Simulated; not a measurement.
# CH4BF3O: results and run times by method

CH4BF3O (SMILES [OH2+][B-](F)(F)CF) has 10 atoms, and is taken here as neutral and with spin multiplicity 1. A run at the CCSD(T)/def2-SVP level (104 basis functions) needed 17 s, on 2 threads of an Arm Neoverse V2. Every run below took under a minute.

Neighbour distances include: C–F 1.42 Å, B–F 1.35 to 1.37 Å, B–O 1.68 Å, B–C 1.61 Å. Single points, run with an electronic-structure code. Hardware for each run: 2 threads of an Arm Neoverse V2.

| Method | Basis | Energy (hartree) | Correlation energy (hartree) | Wall time | Notes |
| --- | --- | --- | --- | --- | --- |
| MP2 | def2-TZVPP (242 functions) | −439.66169 | −1.27844 | 6.6 s | 6 frozen orbitals |
| CCSD(T) | def2-SVP (104 functions) | −438.87256 | −1.02855 | 17 s | 6 frozen orbitals |

No ratio is drawn from the two times, since the runs differ in settings.

Another geometry was used too. Neighbour distances include: C–F 1.40 Å, B–F 1.35 to 1.36 Å, B–O 1.73 Å, B–C 1.63 Å. Single point, computed with an electronic-structure code. Settings: def2-SVP (104 functions); no search from other starts. r²SCAN-D4 took 2.0 s on 2 threads of an Arm Neoverse V2. Result: energy −439.70214 hartree, HOMO–LUMO gap 7.54 eV.

The CCSD(T)/def2-SVP run was launched with `dft run input.yaml --threads 2 --pin off --max-ram 5220MiB --events-out events.jsonl --progress --plain --runs-dir runs`.

Times are wall-clock times, each measured once on a shared host, where other jobs can slow it. The times of the program are those of a development build of December 2026. Unless noted, its times include a search for a lower state from other starts. Results belong to these settings; their convergence is not shown here.
